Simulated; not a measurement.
# How long does PBE0 take for Zn3S3?

Zn3S3 has 6 atoms, and is taken here as neutral and with spin multiplicity 3, which need not be its ground state. A run at the PBE0-D4/def2-TZVPD level (291 basis functions) finished in 70 s, on 4 threads of an Arm Neoverse V2. Every run below took under five minutes.

Neighbour distances: Zn–S 2.20 to 2.28 Å. Single points, computed with an electronic-structure code. Settings: def2-TZVPD (291 functions); unrestricted; no search from other starts. Hardware for each run: 4 threads of an Arm Neoverse V2.
- PBE-D4 (started from an earlier run): 18 s; energy −6531.63148 hartree
- PBE0-D4: 70 s; energy −6531.75986 hartree
- r²SCAN0-D4 (started from an earlier run): 3.6 min; energy −6532.66524 hartree

No ratio to PBE-D4 is drawn for PBE0-D4 or r²SCAN0-D4, because of different settings or a start from an earlier run.

The PBE0-D4 run was launched with `dft run in.yaml --threads 4 --pin off --events-out ev --progress --plain --max-ram 4787MiB`.

Each time is the wall time of a single run on a host shared with other jobs, which makes it rough. The program was a development build of December 2026, and later builds may differ in speed. The results hold for the settings shown, and need not be converged.
